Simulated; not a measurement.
# What HF and r²SCAN cost for C5H9FO2

C5H9FO2 (SMILES CC1COCOC1F) has 17 atoms, and is taken here as neutral and with spin multiplicity 1. A run at the r²SCAN-D4/def2-SVP level (157 basis functions) finished in 1.0 s, on 4 threads of an Intel Xeon 6975P-C (Granite Rapids). Every run below took under ten seconds.

Neighbour distances: C–F 1.39 Å, C–O 1.38 to 1.42 Å, C–C 1.52 to 1.54 Å, C–H 1.09 to 1.10 Å. Single points, run with an electronic-structure code. Hardware for each run: 4 threads of an Intel Xeon 6975P-C (Granite Rapids).
- r²SCAN-D4 (def2-SVP, 157 functions; no search from other starts): 1.0 s; energy −445.65561 hartree
- HF (STO-3G, 49 functions): 0.16 s; energy −438.02207 hartree

No ratio is drawn from the two times, since the runs differ in settings.

The r²SCAN-D4/def2-SVP run was launched with `dft run input.yaml --threads 4 --pin off --max-ram 7830MiB --events-out events.jsonl --progress --plain --runs-dir runs`.

Each time is the wall time of a single run on a host shared with other jobs, which makes it rough. The times of the program are those of a development build of December 2026. Unless noted, its times include a search for a lower state from other starts. The results hold for the settings shown, and need not be converged.
